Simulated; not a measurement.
The cost of calculations on Mo24PS47

The system is a supercell of composition Mo24PS47 with a charge of +1 per cell. A run at the HSE06 level (72 atoms, 1×1×1 shifted k mesh) needed 21 s, on one NVIDIA H100 GPU and 4 threads of an AMD EPYC 7R13 (Zen 3), building on an earlier run. Every run below took under a minute.

Cell: 72 atoms, edges of 10.816, 10.816 and 12.083 Å, angles of 90°, 90° and 120°, 17.00 Å³ per atom. Single points with forces, run with an electronic-structure code. Settings: no spin polarisation. Each run used one NVIDIA H100 GPU and 4 threads of an AMD EPYC 7R13 (Zen 3).

Method  Basis                         k mesh         Gap (eV)  Largest force (eV/Å)  Wall time  Notes
PBE     PAW (an earlier set), 420 eV  2×2×2 shifted  0.19      0.166                 8.4 s      started from an earlier run; also populations and analysis of states
r²SCAN  PAW (an earlier set), 500 eV  1×1×1 shifted  0.32      0.292                 2.9 s
HSE06   PAW (an earlier set), 420 eV  1×1×1 shifted  –         0.677                 21 s       started from an earlier run; also populations and analysis of states

No ratio to PBE is drawn for r²SCAN or HSE06, since the runs differ in settings. At one k point in this cell, the results of HSE06 may be off.

Each time is the wall time of a single run on a shared host, where other jobs can slow it. Other jobs may have used the GPU too. The program was a development build of December 2026, and later builds may differ in speed. Gaps lie between the cell's highest filled and lowest empty level on the k mesh. Results belong to these settings; their convergence is not shown here.
